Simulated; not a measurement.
Timings for IF5: PBE and r²SCAN

The system is a periodic cell of composition IF5. A run at the r²SCAN level (60 atoms, 4×4×2 k mesh) needed 5.7 min, on 4 threads of an Intel Xeon at 2.7 GHz. Every run below took under ten minutes.

Cell: 60 atoms, space group C2/c, edges of 8.199, 8.199 and 17.991 Å, angles of 92.8°, 92.8° and 49°, 15.19 Å³ per atom. Single points with forces, stress, populations and field gradients, run with an electronic-structure code. Settings: a 4×4×2 k mesh; no spin polarisation. Hardware for each run: 4 threads of an Intel Xeon at 2.7 GHz.

Method  Basis        Gap (eV)  Pressure (GPa)  Largest force (eV/Å)  Wall time  Notes
PBE     PAW, 420 eV  5.01      5.9             0.859                 3.0 min
r²SCAN  PAW, 500 eV  5.55      1.0             0.123                 5.7 min    also fields on a grid

No cost ratio is given, since the runs differ in settings.

The r²SCAN run was launched with:
    dft run input.yaml --threads 4 --pin off --max-ram 8192MiB --backend cpu --events-out ev --progress --plain --runs-dir out

Times are wall-clock times, each measured once on a host shared with other jobs, which makes it rough. The times of the program are those of a development build of December 2026. Gaps are read on the k mesh, which can miss the band edges. The results hold for the settings shown, and need not be converged.
